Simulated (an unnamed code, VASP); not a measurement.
# What PBE and HSE06 cost for YPd2

The system is a crystal of composition YPd2. A run at the HSE06 level (3 atoms, 3×3×3 k mesh) needed 18 min in VASP, with 1 MPI rank on an Intel Xeon Platinum 8259CL (Cascade Lake).

Cell: 3 atoms, space group I4/mmm, edges of 5.096 Å, angles of 134.5°, 134.5° and 66.3°, 22.07 Å³ per atom. Single points with forces and stress, run with the unnamed code. Settings: no spin polarisation.
- PBE (plane waves to 420 eV with PAW; 10×10×10 mesh; also fields on a grid): no gap, pressure −0.5 GPa
- r²SCAN (plane waves to 500 eV with PAW; 7×7×7 mesh; also bands on a path and band characters): no gap, pressure −2.8 GPa

Another cell: 3 atoms, space group I4/mmm, edges of 4.063, 4.063 and 5.721 Å, angles of 69.2°, 69.2° and 90°, 27.22 Å³ per atom. Single point with forces, stress and fields on a grid, run with VASP 6.6.1. Settings: plane waves to 520 eV with PAW (Pd, Y_sv); a 3×3×3 k mesh; no spin polarisation. HSE06 took 18 min with 1 MPI rank on an Intel Xeon Platinum 8259CL (Cascade Lake). Result: no gap, pressure −13.2 GPa.

The time of HSE06 includes a first step with PBE, which took 20 s.

Each step of the HSE06 run was launched with `mpirun -np 1 vasp_std > vasp.out`.

Times are wall-clock times, each measured once on a shared host, where other jobs can slow it. The unnamed code was a development build of December 2026. The 3×3×3 mesh is coarse, and a denser one would cost more. Results belong to these settings; their convergence is not shown here.
